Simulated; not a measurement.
# Si2N2H7O at 11 levels of theory: results, times and hardware

Si2N2H7O has 12 atoms, and is taken here as neutral and with spin multiplicity 2. A run at the CCSD(T)/def2-TZVPP level (275 basis functions) finished in 23 s, on one NVIDIA H100 GPU and 4 threads of an AMD EPYC 7R13 (Zen 3). Every run below took under a minute.

Neighbour distances include: Si–O 1.66 Å, Si–N 1.71 to 1.73 Å, Si–H 1.49 Å, O–H 0.96 Å. The geometry need not be a minimum. Single points, computed with an electronic-structure code. Settings: unrestricted.

| Method | Basis | Energy (hartree) | Correlation energy (hartree) | Wall time | Hardware | Notes |
| --- | --- | --- | --- | --- | --- | --- |
| LDA | def2-TZVPP (275 functions) | −764.32724 | – | 2.0 s | 4 threads, AMD EPYC 7R13 (Zen 3) |  |
| PBE-D4 | def2-TZVPP (275 functions) | −767.60396 | – | 3.1 s | 4 threads, AMD EPYC 7R13 (Zen 3) |  |
| B97M-V | def2-TZVPP (275 functions) | −767.92300 | – | 10 s | 4 threads, AMD EPYC 7R13 (Zen 3) |  |
| r²SCAN-D4 | def2-TZVPP (275 functions) | −767.97116 | – | 6.0 s | 4 threads, AMD EPYC 7R13 (Zen 3) |  |
| B3LYP-D4 | def2-TZVPP (275 functions) | −768.17947 | – | 6.0 s | 4 threads, AMD EPYC 7R13 (Zen 3) |  |
| PBE0-D4 | def2-TZVPP (275 functions) | −767.66944 | – | 7.0 s | 4 threads, AMD EPYC 7R13 (Zen 3) |  |
| ωB97M-V | def2-TZVPP (275 functions) | −768.00260 | – | 13 s | 4 threads, AMD EPYC 7R13 (Zen 3) |  |
| B2PLYP | def2-TZVPP (275 functions) | −767.74076 | – | 8.5 s | 4 threads, AMD EPYC 7R13 (Zen 3) | 13 frozen orbitals |
| MP2 | def2-QZVPP (521 functions) | −766.90418 | −0.95847 | 8.5 s | 1 × NVIDIA H100 + 4 threads, AMD EPYC 7R13 (Zen 3) | 13 frozen orbitals |
| RPA@PBE | def2-TZVPP (275 functions) | −767.32166 | −1.47323 | 9.5 s | 4 threads, AMD EPYC 7R13 (Zen 3) | 13 frozen orbitals |
| CCSD(T) | def2-TZVPP (275 functions) | −766.88302 | −0.96586 | 23 s | 1 × NVIDIA H100 + 4 threads, AMD EPYC 7R13 (Zen 3) | 13 frozen orbitals |

No ratio to PBE-D4/def2-TZVPP is drawn for the higher levels, because of different hardware or settings or searches for a lower state.

Neighbour distances at the start include: Si–O 1.66 Å, Si–N 1.70 to 1.73 Å, Si–H 1.49 Å, O–H 0.96 Å. Geometry optimisation, run with an electronic-structure code. Settings: def2-TZVP (209 functions); unrestricted. PBE0-D4 took 23 s on one NVIDIA H100 GPU and 4 threads of an AMD EPYC 7R13 (Zen 3). Result: energy −767.66452 hartree, dipole 2.16 D.

The CCSD(T)/def2-TZVPP run was launched with `dft run in.yaml --threads 4 --pin off --events-out ev --progress --plain --max-ram 66560MiB --backend cuda --devices 0, --max-vram 37GiB`.

Each time is the wall time of a single run on a host shared with other jobs, which makes it rough. Other jobs may have used the GPU too. The times of the program are those of a development build of December 2026. Unless noted, its times include a search for a lower state from other starts. Results belong to these settings; their convergence is not shown here.
